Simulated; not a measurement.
# Zr5Ge3 at 3 levels of theory: results, times and hardware

The system is a crystal of composition Zr5Ge3. A relaxation of cell and atoms at the r²SCAN level (16 atoms, 6×6×6 k mesh) took 5.5 min, on 4 threads of an Intel Xeon at 2.5 GHz (Skylake/Cascade Lake). Every run below took under ten minutes.

Starting cell: 16 atoms, space group P6_3/mcm, edges of 8.094, 8.094 and 5.632 Å, angles of 90°, 90° and 120°, 19.97 Å³ per atom. Relaxations of cell and atoms, computed with an electronic-structure code. Settings: a 6×6×6 k mesh; no spin polarisation. Each one ran with 4 threads of an Intel Xeon at 2.5 GHz (Skylake/Cascade Lake).

| Method | Basis | Relaxed volume (Å³/atom) | Gap (eV) | Wall time |
| --- | --- | --- | --- | --- |
| PBE-D3(BJ) | PAW, 420 eV | 19.29 | none | 3.4 min |
| PBEsol | PAW, 420 eV | 19.30 | none | 3.3 min |
| r²SCAN | PAW, 500 eV | 19.85 | none | 5.5 min |

No ratio to PBE-D3(BJ) is drawn for r²SCAN, since the runs differ in settings.

The r²SCAN run was launched with `dft run input.yaml --threads 4 --pin off --max-ram 10240MiB --backend cpu --events-out ev --progress --plain --runs-dir out`.

Times are wall-clock times, each measured once on a shared host, where other jobs can slow it. The times of the program are those of a development build of December 2026. Results belong to these settings; their convergence is not shown here.
